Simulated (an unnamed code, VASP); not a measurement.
# TaC6N: results and run times by method

The system is a crystal of composition TaC6N. A run at the r²SCAN level (8 atoms, 12×12×6 k mesh) needed 29 s in the unnamed code, on 1 thread of an Intel Xeon Platinum 8488C (Sapphire Rapids).

Starting cell: 8 atoms, space group P6mm, edges of 4.288, 4.288 and 6.701 Å, angles of 90°, 90° and 120°, 13.34 Å³ per atom. Relaxation of cell and atoms, computed with VASP 6.6.1. Settings: plane waves to 600 eV with PAW (C, N, Ta_pv); a 12×12×6 k mesh; no spin polarisation; PBE. Result: relaxed volume 13.21 Å³/atom, no gap.

Another cell: 8 atoms, space group P6mm, edges of 4.296, 4.296 and 6.627 Å, angles of 90°, 90° and 120°, 13.24 Å³ per atom. Single point with forces and stress, computed with the unnamed code. Settings: plane waves to 500 eV with PAW; a 12×12×6 k mesh; no spin polarisation. r²SCAN took 29 s on 1 thread of an Intel Xeon Platinum 8488C (Sapphire Rapids). Result: no gap, pressure −3.0 GPa, largest force 0.805 eV/Å.

The forces show that the atoms are well away from equilibrium.

The r²SCAN run was launched with `dft run input.yaml --threads 1 --pin off --max-ram 2560MiB --backend cpu --events-out ev --progress --plain --runs-dir out`.

Times are wall-clock times, each measured once on a host shared with other jobs, which makes it rough. The times of the unnamed code are those of a development build of December 2026. The results hold for the settings shown, and need not be converged.
